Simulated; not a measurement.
# GeSiHF2: results and run times by method

GeSiHF2 (SMILES F[Si](F)=[GeH]) has 5 atoms, and is taken here as neutral and with spin multiplicity 2. A run at the CCSD(T)/def2-SVP level (83 basis functions) took 17 s, on 1 thread of an Intel Xeon 6975P-C (Granite Rapids). Every run below took under a minute.

Neighbour distances: Ge–Si 2.37 Å, Si–F 1.62 Å, Ge–H 1.61 Å. Single points, run with an electronic-structure code. Settings: unrestricted. Each one ran with 1 thread of an Intel Xeon 6975P-C (Granite Rapids).
- PBE0 (def2-TZVPD, 186 functions; also forces): 13 s; energy −2566.38236 hartree, dipole 0.93 D
- MP2 (def2-TZVPP, 166 functions; 16 frozen orbitals): 9.3 s; energy −2564.76466 hartree, correlation energy −0.83205 hartree
- CCSD(T) (def2-SVP, 83 functions; 16 frozen orbitals): 17 s; energy −2563.98793 hartree, correlation energy −0.69479 hartree

No ratio to PBE0/def2-TZVPD is drawn for MP2/def2-TZVPP or CCSD(T)/def2-SVP, since the runs differ in settings.

Another geometry was used too. Neighbour distances: Ge–Si 2.29 Å, Si–F 1.61 Å, Ge–H 1.60 Å. Single point, run with an electronic-structure code. Settings: def2-SVP (83 functions); unrestricted; no search from other starts. r²SCAN-D4 took 2.9 s on 1 thread of an Intel Xeon 6975P-C (Granite Rapids). Result: energy −2566.21094 hartree.

The CCSD(T)/def2-SVP run was launched with `dft run input.yaml --threads 1 --pin off --max-ram 2610MiB --events-out events.jsonl --progress --plain --runs-dir runs`.

Times are wall-clock times, each measured once on a host shared with other jobs, which makes it rough. The times of the program are those of a development build of December 2026. Unless noted, its times include a search for a lower state from other starts. The results hold for the settings shown, and need not be converged.
